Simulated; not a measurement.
# The cost of calculations on C5H9NO

C5H9NO (SMILES NC1C=C(O)CC1) has 16 atoms, and is taken here as neutral and with spin multiplicity 1. A run at the CCSD(T)/def2-SVP level (143 basis functions) needed 60 s, on 2 threads of an Arm Neoverse V2. Every run below took under five minutes.

Neighbour distances include: C–O 1.36 Å, C–N 1.46 Å, C–C 1.35 to 1.56 Å, O–H 0.98 Å. Single points, run with an electronic-structure code. Hardware for each run: 2 threads of an Arm Neoverse V2.

| Method | Basis | Energy (hartree) | Correlation energy (hartree) | Wall time | Notes |
| --- | --- | --- | --- | --- | --- |
| MP2 | def2-TZVPP (343 functions) | −325.26929 | −1.27898 | 16 s | 7 frozen orbitals |
| CCSD(T) | def2-SVP (143 functions) | −324.75596 | −1.13424 | 60 s | 7 frozen orbitals |

No cost ratio is given, since the runs differ in settings.

Another geometry was used too. Neighbour distances include: C–O 1.36 Å, C–N 1.46 Å, C–C 1.33 to 1.54 Å, O–H 0.96 Å. Single point, computed with an electronic-structure code. Settings: def2-SVP (143 functions); no search from other starts. r²SCAN-D4 took 3.6 s on 2 threads of an Arm Neoverse V2. Result: energy −325.46956 hartree, HOMO–LUMO gap 5.55 eV.

The CCSD(T)/def2-SVP run was launched with `dft run input.yaml --threads 2 --pin off --max-ram 5220MiB --events-out events.jsonl --progress --plain --runs-dir runs`.

Times are wall-clock times, each measured once on a host shared with other jobs, which makes it rough. The program was a development build of December 2026, and later builds may differ in speed. Unless noted, its times include a search for a lower state from other starts. Results belong to these settings; their convergence is not shown here.
